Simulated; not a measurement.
C3H8ClInO: results and run times by method

C3H8ClInO (SMILES CC[O][In]([CH3])[Cl]) has 14 atoms, and is taken here as neutral and with spin multiplicity 1. A run at the CCSD(T)/def2-TZVPP level (328 basis functions) needed 8.0 s, on one NVIDIA H100 GPU and 2 threads of an AMD EPYC 7R13 (Zen 3). Every run below took under ten seconds.

Neighbour distances include: In–Cl 2.35 Å, In–O 1.97 Å, In–C 2.12 Å, C–O 1.41 Å. Single points, computed with an electronic-structure code. Settings: core potential. Hardware for each run: one NVIDIA H100 GPU and 2 threads of an AMD EPYC 7R13 (Zen 3).

Method     Basis                       Energy (hartree)  Correlation energy (hartree)  HOMO–LUMO gap (eV)  Dipole (D)  Wall time  Notes
PBE-D4     def2-TZVPP (328 functions)  −844.42479        –                             4.06                2.42        2.2 s      also forces
r²SCAN-D4  def2-TZVPP (328 functions)  −844.78406        –                             4.59                2.51        2.6 s      also forces
PBE0-D4    def2-TZVPP (328 functions)  −844.47943        –                             6.40                –           2.0 s
ωB97M-V    def2-TZVPP (328 functions)  −844.68254        –                             10.37               2.46        3.6 s      also forces
ωB97X-V    def2-TZVPP (328 functions)  −844.70483        –                             10.76               –           2.9 s
B2PLYP     def2-TZVPP (328 functions)  −844.34462        –                             –                   –           2.6 s      13 frozen orbitals
MP2        def2-QZVPP (620 functions)  −843.51799        −1.50428                      –                   –           4.1 s      13 frozen orbitals
CCSD(T)    def2-TZVPP (328 functions)  −843.32629        −1.33627                      –                   –           8.0 s      13 frozen orbitals

No ratio to PBE-D4/def2-TZVPP is drawn for the higher levels, because of different settings or a GPU on a shared host.

The CCSD(T)/def2-TZVPP run was launched with:
    dft run in.yaml --threads 2 --pin off --events-out ev --progress --plain --max-ram 22528MiB --backend cuda --devices 0, --max-vram 18GiB

Times are wall-clock times, each measured once on a shared host, where other jobs can slow it. Other jobs may have used the GPU too. The times of the program are those of a development build of December 2026. Unless noted, its times include a search for a lower state from other starts. Results belong to these settings; their convergence is not shown here.
